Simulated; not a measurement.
# What HF and r²SCAN cost for C2H3BSi

C2H3BSi has 7 atoms, and is taken here as neutral and with spin multiplicity 1. A run at the r²SCAN-D4/def2-SVP level (75 basis functions) needed 1.6 s, on 1 thread of an AMD EPYC 7R43 (Zen 3). Every run below took under ten seconds.

Neighbour distances include: Si–C 1.84 Å, B–Si 1.86 Å, C–C 1.21 Å, C–H 1.05 Å. Single points, run with an electronic-structure code. Each run used 1 thread of an AMD EPYC 7R43 (Zen 3).
- r²SCAN-D4 (def2-SVP, 75 functions; no search from other starts): 1.6 s; energy −391.92251 hartree
- HF (STO-3G, 27 functions): 0.16 s; energy −386.33462 hartree

No cost ratio is given, since the runs differ in settings.

The r²SCAN-D4/def2-SVP run was launched with `dft run input.yaml --threads 1 --pin off --max-ram 2610MiB --events-out events.jsonl --progress --plain --runs-dir runs`.

Each time is the wall time of a single run on a host shared with other jobs, which makes it rough. The program was a development build of December 2026, and later builds may differ in speed. Unless noted, its times include a search for a lower state from other starts. The results hold for the settings shown, and need not be converged.
